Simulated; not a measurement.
# How long does HSE06 take for Hf32NO63?

The system is a supercell of composition Hf32NO63 with a charge of +1 per cell. A run at the HSE06 level (96 atoms, 1×1×1 shifted k mesh) finished in 1.8 min, on one NVIDIA GB200 GPU and 8 threads of an Arm Neoverse V2. Every run below took under five minutes.

Cell: 96 atoms, edges of 10.192, 10.353 and 10.541 Å, angles of 90°, 99.6° and 90°, 11.42 Å³ per atom. Single point with forces, populations and analysis of states, run with an electronic-structure code. Settings: plane waves to 420 eV with PAW; a 1×1×1 shifted k mesh; spin-polarised; symmetry off. HSE06 took 1.8 min on one NVIDIA GB200 GPU and 8 threads of an Arm Neoverse V2. Result: gap 1.45 eV, largest force 1.275 eV/Å, net moment 2.00 μB.

The forces show that the atoms are well away from equilibrium.

Starting cell: 96 atoms, edges of 10.192, 10.353 and 10.541 Å, angles of 90°, 99.6° and 90°, 11.42 Å³ per atom. Its atoms' positions may differ from those above. Relaxation of the atoms, computed with an electronic-structure code. Further output: populations. Settings: plane waves to 420 eV with PAW; a 1×1×1 shifted k mesh; spin-polarised; symmetry off. PBEsol took 15 s on one NVIDIA GB200 GPU and 8 threads of an Arm Neoverse V2. Result: gap 0.91 eV, net moment 2.00 μB.

The HSE06 run was launched with `dft run in.yaml --threads 8 --pin off --max-ram 118750MiB --runs-dir r --events-out ev --progress --plain --backend cuda --devices 0, --max-vram 170GiB`.

Times are wall-clock times, each measured once on a host shared with other jobs, which makes it rough. Other jobs may have used the GPU too. The program was a development build of December 2026, and later builds may differ in speed. With spin, its times can include a search for a lower state. Gaps lie between the cell's highest filled and lowest empty level on the k mesh. Results belong to these settings; their convergence is not shown here.
